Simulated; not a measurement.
# Timings for C3H5CuN2S: PBE, CCSD(T) and more

C3H5CuN2S has 12 atoms, and is taken here with a charge of +1 and with spin multiplicity 2. A run at the CCSD(T)/def2-SVP level (144 basis functions) needed 2.2 min, on 4 threads of an Arm Neoverse V2, building on an earlier run.

Neighbour distances include: Cu–S 2.14 Å, Cu–C 1.86 Å, C–N 1.37 to 1.38 Å, C–C 1.36 Å. Single points, computed with an electronic-structure code. Settings: unrestricted; no search from other starts. Hardware for each run: 4 threads of an Arm Neoverse V2.

| Method | Basis | Energy (hartree) | Correlation energy (hartree) | Wall time | Notes |
| --- | --- | --- | --- | --- | --- |
| PBE-D4 | def2-TZVP (267 functions) | −2264.77065 | – | 7.5 s | started from an earlier run |
| PBE0-D4 | def2-TZVP (267 functions) | −2264.79508 | – | 22 s |  |
| ωB97X-V | def2-TZVP (267 functions) | −2265.13729 | – | 38 s | started from an earlier run |
| CCSD(T) | def2-SVP (144 functions) | −2262.36518 | −1.21170 | 2.2 min | 19 frozen orbitals; started from an earlier run |

No ratio to PBE-D4/def2-TZVP is drawn for PBE0-D4/def2-TZVP, ωB97X-V/def2-TZVP or CCSD(T)/def2-SVP, because of different settings or a start from an earlier run.

The CCSD(T)/def2-SVP run was launched with `dft run in.yaml --threads 4 --pin off --events-out ev --progress --plain --max-ram 4787MiB`.

Times are wall-clock times, each measured once on a shared host, where other jobs can slow it. The times of the program are those of a development build of December 2026. The results hold for the settings shown, and need not be converged.
